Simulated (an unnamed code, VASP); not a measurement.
What r²SCAN cost for SrAu2Ge2

The system is a crystal of composition SrAu2Ge2. A relaxation of cell and atoms at the r²SCAN level (5 atoms, 12×12×12 k mesh) needed 5.3 min in the unnamed code, on 1 thread of an Arm Neoverse V2.

Starting cell: 5 atoms, space group I4/mmm, edges of 6.116 Å, angles of 136.5°, 136.5° and 63.2°, 21.38 Å³ per atom. Relaxation of cell and atoms, computed with the unnamed code. Settings: plane waves to 500 eV with PAW; a 12×12×12 k mesh; no spin polarisation. r²SCAN took 5.3 min on 1 thread of an Arm Neoverse V2. Result: relaxed volume 21.45 Å³/atom, no gap.

Another cell: 5 atoms, space group I4/mmm, edges of 4.506, 4.506 and 6.074 Å, angles of 68.2°, 68.2° and 90°, 21.00 Å³ per atom. Single point with forces and stress, run with VASP 6.6.1. Settings: plane waves to 520 eV with PAW (Au, Ge_d, Sr_sv); a 4×4×4 k mesh; no spin polarisation; PBE. Result: no gap, pressure 4.0 GPa, largest force 0.200 eV/Å.

The r²SCAN run was launched with:
    dft run input.yaml --threads 1 --pin off --max-ram 2560MiB --backend cpu --events-out ev --progress --plain --runs-dir out

Times are wall-clock times, each measured once on a host shared with other jobs, which makes it rough. The times of the unnamed code are those of a development build of December 2026. Results belong to these settings; their convergence is not shown here.
